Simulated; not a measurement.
What BLYP and CCSD(T) cost for C2H10InNO

C2H10InNO (SMILES [CH3][In-]([CH3])([NH3+])[OH]) has 15 atoms, and is taken here as neutral and with spin multiplicity 1. A run at the CCSD(T)/def2-SVP level (132 basis functions) needed 20 s, on 4 threads of an Arm Neoverse V2. Every run below took under a minute.

Neighbour distances include: In–O 2.06 Å, In–N 2.38 Å, In–C 2.15 to 2.16 Å, O–H 0.96 Å. Single points, run with an electronic-structure code. Settings: core potential. Hardware for each run: 4 threads of an Arm Neoverse V2.

Method      Basis                       Energy (hartree)  Correlation energy (hartree)  HOMO–LUMO gap (eV)  Dipole (D)  Wall time  Notes
BLYP-D4     def2-TZVPP (314 functions)  −402.35876        –                             4.48                –           2.9 s
revPBE-D4   def2-TZVPP (314 functions)  −402.47883        –                             4.61                –           2.7 s
B97M-V      def2-TZVPP (314 functions)  −402.44144        –                             5.09                –           13 s
r²SCAN-D4   def2-TZVPP (314 functions)  −402.42625        –                             5.49                3.27        6.5 s      also forces
HSE06-D4    def2-TZVPP (314 functions)  −402.21708        –                             6.02                –           4.6 s
PBE0-D4     def2-TZVPP (314 functions)  −402.23105        –                             6.78                –           4.1 s
r²SCAN0-D4  def2-TZVPP (314 functions)  −402.36639        –                             7.37                –           6.5 s
PBE-QIDH    def2-TZVPP (314 functions)  −401.99704        –                             –                   –           8.5 s      8 frozen orbitals
MP2         def2-TZVPP (314 functions)  −401.34571        −1.14678                      –                   –           6.0 s      8 frozen orbitals
RPA@PBE     def2-TZVPP (314 functions)  −401.93595        −1.80101                      –                   –           10 s       8 frozen orbitals
CCSD(T)     def2-SVP (132 functions)    −400.78780        −0.85183                      –                   –           20 s       8 frozen orbitals

With matching settings and hardware, PBE-QIDH/def2-TZVPP took about 3.0 times as long as BLYP-D4/def2-TZVPP, MP2/def2-TZVPP about 2.1 times and RPA@PBE/def2-TZVPP about 3.5 times. No ratio to BLYP-D4/def2-TZVPP is drawn for r²SCAN-D4/def2-TZVPP or CCSD(T)/def2-SVP, since the runs differ in settings.

The CCSD(T)/def2-SVP run was launched with:
    dft run in.yaml --threads 4 --pin off --events-out ev --progress --plain --max-ram 11315MiB

Each time is the wall time of a single run on a shared host, where other jobs can slow it. The program was a development build of December 2026, and later builds may differ in speed. Unless noted, its times include a search for a lower state from other starts. Results belong to these settings; their convergence is not shown here.
